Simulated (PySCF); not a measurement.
# C4H9As: results and run times by method

C4H9As (SMILES CC=CC[AsH2]) has 14 atoms, and is taken here as neutral and with spin multiplicity 1. An NMR calculation at the B3LYP/pcSseg-1 level (154 basis functions) finished in 28 s in PySCF, on 1 thread of an Arm Neoverse N1. Every run below took under a minute.

Neighbour distances: C–As 1.99 Å, C–C 1.34 to 1.49 Å, As–H 1.53 Å, C–H 1.10 Å. NMR calculations, run with PySCF 2.14.0 (with in-house routines). Settings: pcSseg-1 (154 functions); density fitting.
- B97-D: 37 s on 1 thread of an Arm Neoverse N1; mean C shielding 105.6 ppm, mean H shielding 28.48 ppm, HOMO–LUMO gap 4.77 eV
- PBE: 37 s on 1 thread of an Arm Neoverse N1; mean C shielding 104.9 ppm, mean H shielding 28.26 ppm, HOMO–LUMO gap 4.74 eV
- B3LYP: 28 s on 1 thread of an Arm Neoverse N1; mean C shielding 102.9 ppm, mean H shielding 28.50 ppm, HOMO–LUMO gap 6.30 eV
- PBE0: 15 s on 1 thread of an Arm Neoverse V1; mean C shielding 109.0 ppm, mean H shielding 28.35 ppm, HOMO–LUMO gap 6.71 eV

With matching settings and hardware, B3LYP took about 0.74 times as long as PBE. A ratio under one can come from fewer iterations or a quieter host. No ratio to PBE is drawn for PBE0, since the runs differ in hardware.

Each time is the wall time of a single run on a shared host, where other jobs can slow it. Results belong to these settings; their convergence is not shown here.
